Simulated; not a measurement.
# What r²SCAN and CCSD(T) cost for CH6AlCuN

CH6AlCuN has 10 atoms, and is taken here with a charge of +1 and with spin multiplicity 1. A run at the CCSD(T)/def2-SVP level (107 basis functions) took 14 s, on 2 threads of an Intel Xeon Platinum 8259CL (Cascade Lake). Every run below took under a minute.

Neighbour distances include: Cu–Al 2.37 Å, Cu–N 2.02 Å, Al–N 1.88 Å, Al–C 1.91 Å. Single points, computed with an electronic-structure code. Hardware for each run: 2 threads of an Intel Xeon Platinum 8259CL (Cascade Lake).

| Method | Basis | Energy (hartree) | Correlation energy (hartree) | Wall time | Notes |
| --- | --- | --- | --- | --- | --- |
| MP2 | def2-TZVPP (252 functions) | −1977.87398 | −1.33083 | 6.9 s | 12 frozen orbitals |
| CCSD(T) | def2-SVP (107 functions) | −1976.91343 | −0.79333 | 14 s | 12 frozen orbitals |

No cost ratio is given, since the runs differ in settings.

Another geometry was used too. Neighbour distances include: Cu–Al 2.58 Å, Cu–N 2.15 Å, Al–N 1.84 Å, Al–C 1.95 Å. Single point, computed with an electronic-structure code. Settings: def2-SVP (107 functions); no search from other starts. r²SCAN-D4 took 2.2 s on 2 threads of an Intel Xeon Platinum 8259CL (Cascade Lake). Result: energy −1978.73631 hartree, HOMO–LUMO gap 2.69 eV.

The CCSD(T)/def2-SVP run was launched with `dft run input.yaml --threads 2 --pin off --max-ram 4350MiB --events-out events.jsonl --progress --plain --runs-dir runs`.

Times are wall-clock times, each measured once on a host shared with other jobs, which makes it rough. The program was a development build of December 2026, and later builds may differ in speed. Unless noted, its times include a search for a lower state from other starts. The results hold for the settings shown, and need not be converged.
